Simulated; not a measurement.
Timings for B2Sb: PBE, CCSD(T) and more

B2Sb has 3 atoms, and is taken here with a charge of +1 and with spin multiplicity 1. A run at the CCSD(T)/def2-TZVPP level (112 basis functions) took 2.3 s, on 4 threads of an Arm Neoverse V2, building on an earlier run.

Neighbour distances: B–Sb 2.18 Å, B–B 1.52 Å. Single points, run with an electronic-structure code. Settings: no search from other starts; core potential; started from an earlier run. Hardware for each run: 4 threads of an Arm Neoverse V2.

Method        Basis                       Energy (hartree)  Correlation energy (hartree)  HOMO–LUMO gap (eV)  Wall time  Notes
PBE-D4        def2-TZVP (112 functions)   −289.41738        –                             1.40                0.55 s
revPBE-D4     def2-TZVP (112 functions)   −289.54506        –                             1.44                0.55 s
r²SCAN-D4     def2-TZVP (112 functions)   −289.54740        –                             1.75                1.3 s      also forces
HF            def2-TZVP (112 functions)   −288.16880        –                             8.62                0.35 s
CAM-B3LYP-D4  def2-TZVP (112 functions)   −289.42321        –                             5.57                0.80 s
HSE06-D4      def2-TZVP (112 functions)   −289.41742        –                             2.54                0.75 s
ωB97M-V       def2-TZVP (112 functions)   −289.42656        –                             7.37                2.1 s
MP2           def2-TZVP (112 functions)   −288.67491        −0.50611                      –                   0.65 s     6 frozen orbitals
RPA@PBE       def2-TZVP (112 functions)   −288.88546        −0.75181                      –                   1.1 s      6 frozen orbitals
CCSD(T)       def2-TZVPP (112 functions)  −288.70258        −0.53378                      –                   2.3 s      6 frozen orbitals

No ratio to PBE-D4/def2-TZVP is drawn for the higher levels, because of different settings or a start from an earlier run.

Another geometry was used too. Neighbour distances: B–Sb 2.14 Å, B–B 1.53 Å. Single points, computed with an electronic-structure code. Settings: def2-TZVP (112 functions); no search from other starts; core potential; started from an earlier run. Each one ran with 2 threads of an Intel Xeon 6975P-C (Granite Rapids).

Method    Energy (hartree)  HOMO–LUMO gap (eV)  Wall time  Notes
PBE-D4    −289.41649        1.31                0.60 s
PBE-QIDH  −289.20457        –                   1.5 s      6 frozen orbitals

No ratio is drawn from the two times, because of a start from an earlier run.

The CCSD(T)/def2-TZVPP run was launched with:
    dft run in.yaml --threads 4 --pin off --events-out ev --progress --plain --max-ram 3916MiB

Times are wall-clock times, each measured once on a shared host, where other jobs can slow it. The times of the program are those of a development build of December 2026. Results belong to these settings; their convergence is not shown here.
